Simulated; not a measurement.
# How long does PBE0 take for Al4Sn?

Al4Sn has 5 atoms, and is taken here with a charge of +1 and with spin multiplicity 2. A run at the PBE0-D4/def2-TZVP level (198 basis functions) took 11 s, on 4 threads of an Arm Neoverse V1, building on an earlier run. Every run below took under a minute.

Neighbour distances: Al–Sn 2.67 to 2.72 Å, Al–Al 2.49 to 2.68 Å. Single points, computed with an electronic-structure code. Settings: def2-TZVP (198 functions); unrestricted; no search from other starts; core potential; started from an earlier run. Each run used 4 threads of an Arm Neoverse V1.

| Method | Energy (hartree) | Wall time | Notes |
| --- | --- | --- | --- |
| PBE-D4 | −1183.29460 | 6.0 s | also forces |
| revPBE-D4 | −1183.67827 | 4.9 s |  |
| r²SCAN-D4 | −1183.77545 | 34 s |  |
| PBE0-D4 | −1183.36731 | 11 s |  |
| r²SCAN0-D4 | −1183.72028 | 48 s |  |

No ratio to PBE-D4 is drawn for r²SCAN-D4, PBE0-D4 or r²SCAN0-D4, since the runs differ in settings.

The PBE0-D4 run was launched with `dft run in.yaml --threads 4 --pin off --events-out ev --progress --plain --max-ram 4787MiB`.

Each time is the wall time of a single run on a shared host, where other jobs can slow it. The program was a development build of December 2026, and later builds may differ in speed. The results hold for the settings shown, and need not be converged.
